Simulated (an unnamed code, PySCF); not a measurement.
# The cost of calculations on C5H6O

C5H6O (SMILES O=CC1=CCC1) has 12 atoms, and is taken here as neutral and with spin multiplicity 1. A run at the CCSD(T)/def2-SVP level (114 basis functions) needed 18 s in the unnamed code, on 2 threads of an Arm Neoverse V2.

Neighbour distances: C–O 1.21 Å, C–C 1.36 to 1.57 Å, C–H 1.10 to 1.13 Å. Single points, run with the unnamed code. Each run used 2 threads of an Arm Neoverse V2.

| Method | Basis | Energy (hartree) | Correlation energy (hartree) | Wall time | Notes |
| --- | --- | --- | --- | --- | --- |
| MP2 | def2-TZVPP (270 functions) | −268.76249 | −1.03213 | 9.0 s | 6 frozen orbitals |
| CCSD(T) | def2-SVP (114 functions) | −268.34896 | −0.92173 | 18 s | 6 frozen orbitals |

No ratio is drawn from the two times, since the runs differ in settings.

Another geometry was used too. Neighbour distances: C–O 1.21 Å, C–C 1.35 to 1.55 Å, C–H 1.08 to 1.11 Å. NMR calculation with field gradients, computed with PySCF 2.14.0 (with in-house routines). Settings: aug-cc-pVDZ (192 functions); density fitting; PBE0. Result: mean C shielding 89.2 ppm, mean H shielding 27.11 ppm, HOMO–LUMO gap 5.53 eV.

Neighbour distances: C–O 1.21 Å, C–C 1.35 to 1.55 Å, C–H 1.08 to 1.11 Å. Single point, run with the unnamed code. Settings: def2-SVP (114 functions); no search from other starts. r²SCAN-D4 took 2.2 s on 2 threads of an Arm Neoverse V2. Result: energy −268.94299 hartree.

The CCSD(T)/def2-SVP run was launched with `dft run input.yaml --threads 2 --pin off --max-ram 4350MiB --events-out events.jsonl --progress --plain --runs-dir runs`.

Times are wall-clock times, each measured once on a shared host, where other jobs can slow it. The unnamed code was a development build of December 2026, and later builds may differ in speed. Unless noted, its times include a search for a lower state from other starts. The results hold for the settings shown, and need not be converged.
